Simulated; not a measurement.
# Timings for C5H7Al: r²SCAN, CCSD(T) and more

C5H7Al (SMILES C#CC=[C](C)[AlH2]) has 13 atoms, and is taken here as neutral and with spin multiplicity 1. A run at the CCSD(T)/def2-SVP level (123 basis functions) needed 16 s, on 2 threads of an Intel Xeon at 2.7 GHz. Every run below took under a minute.

Neighbour distances: Al–C 1.98 Å, C–C 1.23 to 1.51 Å, Al–H 1.60 to 1.61 Å, C–H 1.08 to 1.11 Å. Single points, run with an electronic-structure code. Hardware for each run: 2 threads of an Intel Xeon at 2.7 GHz.

| Method | Basis | Energy (hartree) | Correlation energy (hartree) | Wall time | Notes |
| --- | --- | --- | --- | --- | --- |
| MP2 | def2-TZVPP (295 functions) | −436.18346 | −0.87738 | 12 s | 10 frozen orbitals |
| CCSD(T) | def2-SVP (123 functions) | −435.82149 | −0.81033 | 16 s | 10 frozen orbitals |

No ratio is drawn from the two times, since the runs differ in settings.

Another geometry was used too. Neighbour distances: Al–C 1.99 Å, C–C 1.20 to 1.51 Å, Al–H 1.55 to 1.56 Å, C–H 1.05 to 1.09 Å. Single point, computed with an electronic-structure code. Settings: def2-SVP (123 functions); no search from other starts. r²SCAN-D4 took 2.4 s on 2 threads of an Intel Xeon at 2.7 GHz. Result: energy −436.68813 hartree.

The CCSD(T)/def2-SVP run was launched with `dft run input.yaml --threads 2 --pin off --max-ram 4350MiB --events-out events.jsonl --progress --plain --runs-dir runs`.

Each time is the wall time of a single run on a shared host, where other jobs can slow it. The program was a development build of December 2026, and later builds may differ in speed. Unless noted, its times include a search for a lower state from other starts. Results belong to these settings; their convergence is not shown here.
